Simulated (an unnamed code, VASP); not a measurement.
# CdZnSe2 at 3 levels of theory: results, times and hardware

The system is an interface cell of composition CdZnSe2. A run at the HSE06 level (4 atoms, 4×4×2 k mesh) finished in the unnamed code, on one NVIDIA GB300 GPU and 8 threads of an Arm Neoverse V2.

Cell: 4 atoms, edges of 3.983, 3.983 and 6.157 Å, angles of 90°. Single points with forces, populations and analysis of states, computed with the unnamed code. Settings: a 4×4×2 k mesh; no spin polarisation. Each one ran with one NVIDIA GB300 GPU and 8 threads of an Arm Neoverse V2.

| Method | Basis | Gap (eV) | Largest force (eV/Å) |
| --- | --- | --- | --- |
| r²SCAN | PAW, 500 eV | 1.32 | 0.057 |
| HSE06 | PAW, 420 eV | 1.84 | 0.054 |

The cell is the same as above. Single points with forces and stress, run with VASP 6.6.1. Settings: no spin polarisation.

| Method | Basis | k mesh | Gap (eV) | Largest force (eV/Å) | Wall time | Hardware | Notes |
| --- | --- | --- | --- | --- | --- | --- | --- |
| PBEsol | PAW (Cd, Se, Zn), 400 eV | 6×6×4 | 0.68 | 0.023 | 39 s | 1 MPI rank, Intel Xeon Platinum 8481C (Sapphire Rapids) | also fields on a grid |
| r²SCAN | PAW (Cd, Se, Zn), 440 eV | 4×4×2 | 1.32 | 0.086 | 3.0 min | 1 MPI rank, AMD EPYC (Zen 3) | also fields on a grid |
| HSE06 | PAW (Cd, Se, Zn), 400 eV | 4×4×2 | 1.84 | 0.027 | 21 min | 1 MPI rank, Intel Xeon |  |

No ratio to PBEsol is drawn for r²SCAN or HSE06, since the runs differ in hardware and settings. The times of r²SCAN and HSE06 include a first step with PBE, which took 34 s and 16 s.

The HSE06 (unnamed code) run was launched with `dft run in.yaml --threads 8 --pin off --max-ram 118750MiB --runs-dir r --events-out ev --progress --plain --backend cuda --devices 0,`.

Each time is the wall time of a single run on a host shared with other jobs, which makes it rough. Gaps lie between the cell's highest filled and lowest empty level on the k mesh. The results hold for the settings shown, and need not be converged.
